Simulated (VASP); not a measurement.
# Timings for Al4Si8C8N4: PBEsol and HSE06

The system is an interface cell of composition Al4Si8C8N4. A run at the HSE06 level (24 atoms, 3×4×1 k mesh) needed 17 min in VASP, with 4 MPI ranks on an Intel Xeon Platinum 8488C (Sapphire Rapids).

Cell: 24 atoms, edges of 5.048, 3.076 and 16.050 Å, angles of 90°. Single points with forces and stress, run with VASP 6.6.1. Settings: plane waves to 520 eV with PAW (Al, C, N, Si); no spin polarisation.

| Method | k mesh | Gap (eV) | Largest force (eV/Å) | Wall time | Hardware | Notes |
| --- | --- | --- | --- | --- | --- | --- |
| PBEsol | 4×6×1 | 2.38 | 0.012 | 2.9 min | 1 MPI rank, AMD EPYC (Zen 5) |  |
| HSE06 | 3×4×1 | 3.67 | 0.058 | 17 min | 4 MPI ranks, Intel Xeon Platinum 8488C (Sapphire Rapids) | PRECFOCK = Fast |

No ratio is drawn from the two times, since the runs differ in hardware and settings. The time of HSE06 includes a first step with PBE, which took 41 s. A busy host probably lengthened the run of HSE06.

Each step of the HSE06 run was launched with `mpirun -np 4 vasp_std > vasp.out`.

Times are wall-clock times, each measured once on a shared host, where other jobs can slow it. Gaps lie between the cell's highest filled and lowest empty level on the k mesh. The results hold for the settings shown, and need not be converged.
